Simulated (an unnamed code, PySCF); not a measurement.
# BAsH3Cl3 at 13 levels of theory: results, times and hardware

BAsH3Cl3 (SMILES Cl[B-](Cl)(Cl)[AsH3+]) has 8 atoms, and is taken here as neutral and with spin multiplicity 1. A run at the CCSD(T)/def2-TZVPP level (247 basis functions) took 4.5 min in the unnamed code, on 4 threads of an Arm Neoverse V1.

Neighbour distances: B–As 2.15 Å, B–Cl 1.81 Å, As–H 1.50 Å. Single points, run with the unnamed code. Each one ran with 4 threads of an Arm Neoverse V1.

| Method | Basis | Energy (hartree) | Correlation energy (hartree) | HOMO–LUMO gap (eV) | Dipole (D) | Wall time | Notes |
| --- | --- | --- | --- | --- | --- | --- | --- |
| LDA | def2-TZVPP (247 functions) | −3635.24319 | – | 5.50 | – | 1.7 s |  |
| BLYP-D4 | def2-TZVPP (247 functions) | −3643.31647 | – | 5.42 | – | 2.9 s |  |
| B97M-V | def2-TZVPP (247 functions) | −3642.52825 | – | 6.20 | – | 14 s |  |
| r²SCAN-D4 | def2-TZVPP (247 functions) | −3643.17070 | – | 6.31 | 5.30 | 7.5 s | also forces |
| CAM-B3LYP-D4 | def2-TZVPP (247 functions) | −3643.43297 | – | 10.01 | – | 6.5 s |  |
| HSE06-D4 | def2-TZVPP (247 functions) | −3642.50893 | – | 7.07 | – | 6.0 s |  |
| PBE0-D4 | def2-TZVPP (247 functions) | −3642.53276 | – | 7.83 | – | 5.5 s |  |
| PBE-QIDH | def2-TZVPP (247 functions) | −3641.95183 | – | – | – | 8.0 s | 25 frozen orbitals |
| MP2 | def2-QZVPP (446 functions) | −3640.67165 | −1.31666 | – | – | 29 s | 25 frozen orbitals |
| RPA@PBE | def2-TZVPP (247 functions) | −3640.76566 | −1.56699 | – | – | 6.5 s | 25 frozen orbitals |
| CCSD(T) | def2-TZVPP (247 functions) | −3640.33722 | −1.06637 | – | – | 4.5 min | 25 frozen orbitals |

At the same numerical settings on the same kind of machine, PBE-QIDH/def2-TZVPP took about 4.8 times as long as LDA/def2-TZVPP, RPA@PBE/def2-TZVPP about 3.9 times and CCSD(T)/def2-TZVPP about 160 times. No ratio to LDA/def2-TZVPP is drawn for r²SCAN-D4/def2-TZVPP or MP2/def2-QZVPP, since the runs differ in settings.

Neighbour distances: B–As 2.15 Å, B–Cl 1.81 Å, As–H 1.50 Å. Single points, computed with PySCF 2.14.0. Settings: density fitting. Hardware for each run: 2 threads of an Intel Xeon Platinum 8488C (Sapphire Rapids).

| Method | Basis | Energy (hartree) | Correlation energy (hartree) | HOMO–LUMO gap (eV) | Dipole (D) | Notes |
| --- | --- | --- | --- | --- | --- | --- |
| PBE-D4 | def2-TZVPP (247 functions) | −3642.34926 | – | 5.57 | 5.09 |  |
| r²SCAN-D4 | def2-TZVPP (247 functions) | −3643.17096 | – | 6.31 | 5.30 |  |
| ωB97M-V | def2-TZVPP (247 functions) | −3643.07238 | – | 11.65 | 5.39 |  |
| PBE-QIDH | def2-TZVPP (247 functions) | −3641.95170 | – | – | – | 25 frozen orbitals |
| MP2 | def2-TZVPP (247 functions) | −3640.23795 | −0.96727 | – | – | 25 frozen orbitals |
| CCSD(T) | def2-TZVP (208 functions) | −3640.32022 | −1.05024 | – | – | 25 frozen orbitals |

The CCSD(T)/def2-TZVPP run was launched with `dft run in.yaml --threads 4 --pin off --events-out ev --progress --plain --max-ram 10444MiB`.

Each time is the wall time of a single run on a host shared with other jobs, which makes it rough. The times of the unnamed code are those of a development build of December 2026. Unless noted, its times include a search for a lower state from other starts. Results belong to these settings; their convergence is not shown here.
